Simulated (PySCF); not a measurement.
# Timings for C4H8Se: PBE, CCSD and more

C4H8Se (SMILES [SeH]C1CCC1) has 13 atoms, and is taken here as neutral and with spin multiplicity 1. A run at the CCSD/6-31G** level (128 basis functions) took 4.2 min in PySCF, on 1 thread of an Intel Xeon at 2.5 GHz (Skylake/Cascade Lake).

Neighbour distances: C–Se 1.99 Å, C–C 1.53 to 1.54 Å, Se–H 1.45 Å, C–H 1.09 Å. Single points, run with PySCF 2.14.0. Each one ran with 1 thread of an Intel Xeon at 2.5 GHz (Skylake/Cascade Lake).

| Method | Basis | Energy (hartree) | Correlation energy (hartree) | HOMO–LUMO gap (eV) | Dipole (D) | Wall time | Notes |
| --- | --- | --- | --- | --- | --- | --- | --- |
| PBE | def2-TZVP (220 functions) | −2558.23335 | – | 4.41 | 1.75 | 18 min | also forces |
| HF | def2-SVP (128 functions) | −2555.52588 | – | 12.80 | 1.78 | 78 s | also forces |
| PBE0 | def2-SVP (128 functions) | −2557.88071 | – | 6.64 | 1.65 | 3.2 min | also forces |
| CCSD | 6-31G** (128 functions) | −2556.51108 | −0.86926 | – | – | 4.2 min | 13 frozen orbitals |

No ratio to PBE/def2-TZVP is drawn for PBE0/def2-SVP or CCSD/6-31G**, since the runs differ in settings. A busy host probably lengthened the run of CCSD/6-31G**.

The CCSD/6-31G** run was launched with `OMP_NUM_THREADS=1 python run.py`.

Each time is the wall time of a single run on a host shared with other jobs, which makes it rough. Results belong to these settings; their convergence is not shown here.
